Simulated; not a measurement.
# H3SeO2: results and run times by method

H3SeO2 (SMILES O[Se][OH2+]) has 6 atoms, and is taken here with a charge of +1 and with spin multiplicity 1. A run at the CCSD(T)/def2-TZVPP level (152 basis functions) needed 40 s, on 2 threads of an Arm Neoverse V2. Every run below took under a minute.

Neighbour distances: Se–O 1.72 to 1.97 Å, O–H 0.97 Å. Single points, computed with an electronic-structure code. Settings: def2-TZVPP (152 functions). Each run used 2 threads of an Arm Neoverse V2.
- PBE-D4: 1.9 s; energy −2553.03579 hartree
- r²SCAN-D4: 3.4 s; energy −2553.45684 hartree
- B3LYP-D4: 2.2 s; energy −2553.58530 hartree
- PBE0-D4: 2.1 s; energy −2553.10117 hartree, HOMO–LUMO gap 4.50 eV
- ωB97M-V: 7.5 s; energy −2553.36299 hartree
- CCSD(T) (11 frozen orbitals): 40 s; energy −2551.85574 hartree, correlation energy −0.79064 hartree

At the same numerical settings on the same kind of machine, r²SCAN-D4 took about 1.8 times as long as PBE-D4, ωB97M-V about 4.0 times and CCSD(T) about 21 times.

The CCSD(T) run was launched with `dft run in.yaml --threads 2 --pin off --events-out ev --progress --plain --max-ram 4352MiB`.

Each time is the wall time of a single run on a host shared with other jobs, which makes it rough. The times of the program are those of a development build of December 2026. Unless noted, its times include a search for a lower state from other starts. The results hold for the settings shown, and need not be converged.
